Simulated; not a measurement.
# What PBE and CCSDT(Q) cost for HfSiH2

HfSiH2 has 4 atoms, and is taken here with a charge of +1 and with spin multiplicity 2. A run at the CCSDT(Q)/def2-SVP level (60 basis functions) finished in 4.9 min, on 1 thread of an Arm Neoverse V1. Every run below took under ten minutes.

Neighbour distances: Hf–Si 2.60 Å, Si–H 1.48 Å. Single points, computed with an electronic-structure code. Settings: core potential.

| Method | Basis | Energy (hartree) | Correlation energy (hartree) | Wall time | Hardware | Notes |
| --- | --- | --- | --- | --- | --- | --- |
| BLYP | def2-SVP (60 functions) | −338.18184 | – | 79 s | 1 thread, Arm Neoverse V1 | unrestricted |
| PBE | def2-SVP (60 functions) | −338.06527 | – | 66 s | 1 thread, Arm Neoverse V1 | unrestricted |
| r²SCAN | def2-SVP (60 functions) | −338.18999 | – | 7.0 min | 1 thread, Arm Neoverse V1 | unrestricted |
| HF | def2-SVP (60 functions) | −337.12280 | – | 12 s | 1 thread, Arm Neoverse V1 | unrestricted |
| B3LYP | def2-SVP (60 functions) | −338.23859 | – | 1.9 min | 1 thread, Arm Neoverse V1 | unrestricted |
| PBE0 | def2-SVP (60 functions) | −338.06007 | – | 2.3 min | 1 thread, Arm Neoverse V1 | unrestricted |
| ωB97M-V | def2-SVP (60 functions) | −338.08607 | – | 5.6 min | 1 thread, Arm Neoverse V1 | unrestricted |
| B2PLYP | def2-SVP (60 functions) | −337.89212 | – | 2.4 min | 1 thread, Arm Neoverse V1 | 9 frozen orbitals; unrestricted |
| RPA@PBE | def2-SVP (60 functions) | −337.38536 | −0.29172 | 2.0 min | 1 thread, Arm Neoverse V1 | 9 frozen orbitals; unrestricted |
| SC-NEVPT2(9,9) | def2-SVP (60 functions) | −337.24700 | – | 56 s | 1 thread, Arm Neoverse V1 | frozen core; restricted open-shell |
| CCSD(T) | def2-SVP (60 functions) | −337.27990 | −0.15942 | 84 s | 1 thread, Arm Neoverse V1 | 9 frozen orbitals; unrestricted |
| CCSD(T) | def2-TZVPP (126 functions) | −337.42816 | −0.19120 | 1.7 min | 1 × NVIDIA H100 + 2 threads, AMD EPYC 7R13 (Zen 3) | 9 frozen orbitals; unrestricted |
| CCSDT(Q) | def2-SVP (60 functions) | −337.28246 | −0.16198 | 4.9 min | 1 thread, Arm Neoverse V1 | 9 frozen orbitals; unrestricted |

No ratio to PBE/def2-SVP is drawn for the higher levels, because of different hardware or settings or searches for a lower state. Some correlated runs don't start from the lowest Hartree–Fock determinant. ⟨S²⟩ of the unrestricted determinant reaches 1.79, against 0.75 for a pure spin state. CCSDT(Q)/def2-SVP lies 2.56 millihartree below CCSD(T)/def2-SVP. The T1 diagnostic reaches 0.066, so coupled cluster is less dependable here than usual.

Another geometry was used too. Neighbour distances: Hf–Si 2.57 Å, Si–H 1.51 Å. Single points, run with an electronic-structure code. Settings: def2-SVP (60 functions); unrestricted; core potential. Each run used 1 thread of an Arm Neoverse V1.

| Method | Energy (hartree) | Correlation energy (hartree) | Wall time | Notes |
| --- | --- | --- | --- | --- |
| PBE | −338.06124 | – | 49 s |  |
| MP2 | −337.23201 | −0.11318 | 16 s | 9 frozen orbitals; density fitting |

No ratio is drawn from the two times, since the runs differ in settings. ⟨S²⟩ of the unrestricted determinant reaches 1.79, against 0.75 for a pure spin state.

The CCSDT(Q)/def2-SVP run was launched with `dft run in.yaml --threads 1 --pin off --events-out ev --progress --plain --max-ram 2393MiB`.

Times are wall-clock times, each measured once on a host shared with other jobs, which makes it rough. Other jobs may have used the GPU too. The program was a development build of December 2026, and later builds may differ in speed. Unless noted, its times include a search for a lower state from other starts. Results belong to these settings; their convergence is not shown here.
